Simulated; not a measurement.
TiHSeCl3 at 11 levels of theory: results, times and hardware

TiHSeCl3 (SMILES [Cl][Ti]([Cl])([Cl])[SeH]) has 6 atoms, and is taken here as neutral and with spin multiplicity 1. A run at the CCSD(T)/def2-TZVPP level (252 basis functions) needed 7.2 min, on 4 threads of an Arm Neoverse V1.

Neighbour distances: Ti–Se 2.39 Å, Ti–Cl 2.16 to 2.17 Å, Se–H 1.48 Å. Single points, run with an electronic-structure code. Each run used 4 threads of an Arm Neoverse V1.

Method     Basis                       Energy (hartree)  Correlation energy (hartree)  HOMO–LUMO gap (eV)  Dipole (D)  Wall time  Notes
LDA        def2-TZVPP (252 functions)  −4622.62917       –                             2.19                –           2.2 s
revPBE-D4  def2-TZVPP (252 functions)  −4632.00052       –                             2.27                –           3.5 s
B97M-V     def2-TZVPP (252 functions)  −4631.51967       –                             2.62                –           15 s
r²SCAN-D4  def2-TZVPP (252 functions)  −4632.40746       –                             2.56                0.81        10 s       also forces
BHLYP-D4   def2-TZVPP (252 functions)  −4632.46394       –                             6.30                –           8.0 s
HSE06-D4   def2-TZVPP (252 functions)  −4631.55449       –                             3.47                –           8.0 s
PBE0-D4    def2-TZVPP (252 functions)  −4631.58255       –                             4.24                –           7.0 s
PBE-QIDH   def2-TZVPP (252 functions)  −4630.89609       –                             –                   –           12 s       29 frozen orbitals
MP2        def2-QZVPP (422 functions)  −4629.38550       −1.68914                      –                   –           29 s       29 frozen orbitals
RPA@PBE    def2-TZVPP (252 functions)  −4629.49282       −2.02016                      –                   –           8.5 s      29 frozen orbitals
CCSD(T)    def2-TZVPP (252 functions)  −4628.99020       −1.39490                      –                   –           7.2 min    29 frozen orbitals

On like hardware and at like settings, PBE-QIDH/def2-TZVPP took about 5.3 times as long as LDA/def2-TZVPP, RPA@PBE/def2-TZVPP about 3.9 times and CCSD(T)/def2-TZVPP about 200 times. No ratio to LDA/def2-TZVPP is drawn for r²SCAN-D4/def2-TZVPP or MP2/def2-QZVPP, since the runs differ in settings.

The CCSD(T)/def2-TZVPP run was launched with:
    dft run in.yaml --threads 4 --pin off --events-out ev --progress --plain --max-ram 11315MiB

Each time is the wall time of a single run on a host shared with other jobs, which makes it rough. The times of the program are those of a development build of December 2026. Unless noted, its times include a search for a lower state from other starts. The results hold for the settings shown, and need not be converged.
